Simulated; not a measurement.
# Timings for W23ReSe48: PBE, HSE06 and more

The system is a supercell of composition W23ReSe48. A run at the HSE06 level (72 atoms, 1×1×1 shifted k mesh) took 2.2 min, on one NVIDIA H100 GPU and 4 threads of an AMD EPYC 7R13 (Zen 3), building on an earlier run.

Cell: 72 atoms, edges of 11.258, 11.258 and 12.826 Å, angles of 90°, 90° and 120°, 19.55 Å³ per atom. Single points with forces, computed with an electronic-structure code. Settings: spin-polarised; total moment held. Hardware for each run: one NVIDIA H100 GPU and 4 threads of an AMD EPYC 7R13 (Zen 3).

| Method | Basis | k mesh | Gap (eV) | Largest force (eV/Å) | Net moment (μB) | Wall time | Notes |
| --- | --- | --- | --- | --- | --- | --- | --- |
| PBE | PAW (an earlier set), 420 eV | 2×2×2 shifted | none | 0.269 | 1.00 | 42 s | started from an earlier run; also populations, field gradients and analysis of states |
| r²SCAN | PAW (an earlier set), 500 eV | 2×2×2 shifted | 0.15 | 0.428 | 1.00 | 23 s |  |
| HSE06 | PAW (an earlier set), 420 eV | 1×1×1 shifted | – | 0.691 | – | 2.2 min | started from an earlier run; also populations, field gradients and analysis of states |

No ratio to PBE is drawn for r²SCAN or HSE06, since the runs differ in settings. At one k point in this cell, the results of HSE06 may be off.

Each time is the wall time of a single run on a shared host, where other jobs can slow it. Other jobs may have used the GPU too. The times of the program are those of a development build of December 2026. With spin, its times can include a search for a lower state. Gaps lie between the cell's highest filled and lowest empty level on the k mesh. The results hold for the settings shown, and need not be converged.
